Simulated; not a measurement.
How long does CCSD(T) take for SiNH3OF?

SiNH3OF (SMILES N[SiH]([O-])F) has 7 atoms, and is taken here with a charge of −1 and with spin multiplicity 1. A run at the CCSD(T)/def2-SVPD level (114 basis functions) finished in 4.2 s, on 2 threads of an AMD EPYC 9R45 (Zen 5). Every run below took under ten seconds.

Neighbour distances include: Si–F 1.70 Å, Si–O 1.57 Å, Si–N 1.78 Å, Si–H 1.51 Å. Single points, computed with an electronic-structure code. Each one ran with 2 threads of an AMD EPYC 9R45 (Zen 5).

Method   Basis                        Energy (hartree)  Correlation energy (hartree)  HOMO–LUMO gap (eV)  Wall time  Notes
PBE0     def2-TZVPD (187 functions)   −521.05398        –                             5.80                1.7 s      also forces
MP2      def2-TZVPPD (216 functions)  −520.56111        −0.85361                      –                   1.8 s      8 frozen orbitals
CCSD(T)  def2-SVPD (114 functions)    −520.05823        −0.73545                      –                   4.2 s      8 frozen orbitals

No ratio to PBE0/def2-TZVPD is drawn for MP2/def2-TZVPPD or CCSD(T)/def2-SVPD, since the runs differ in settings.

Another geometry was used too. Neighbour distances include: Si–F 1.68 Å, Si–O 1.53 Å, Si–N 1.77 Å, Si–H 1.48 Å. Single point, computed with an electronic-structure code. Settings: def2-SVPD (114 functions); no search from other starts. r²SCAN-D4 took 0.68 s on 2 threads of an AMD EPYC 9R45 (Zen 5). Result: energy −520.90574 hartree.

The CCSD(T)/def2-SVPD run was launched with:
    dft run input.yaml --threads 2 --pin off --max-ram 4350MiB --events-out events.jsonl --progress --plain --runs-dir runs

Each time is the wall time of a single run on a host shared with other jobs, which makes it rough. The program was a development build of December 2026, and later builds may differ in speed. Unless noted, its times include a search for a lower state from other starts. Results belong to these settings; their convergence is not shown here.
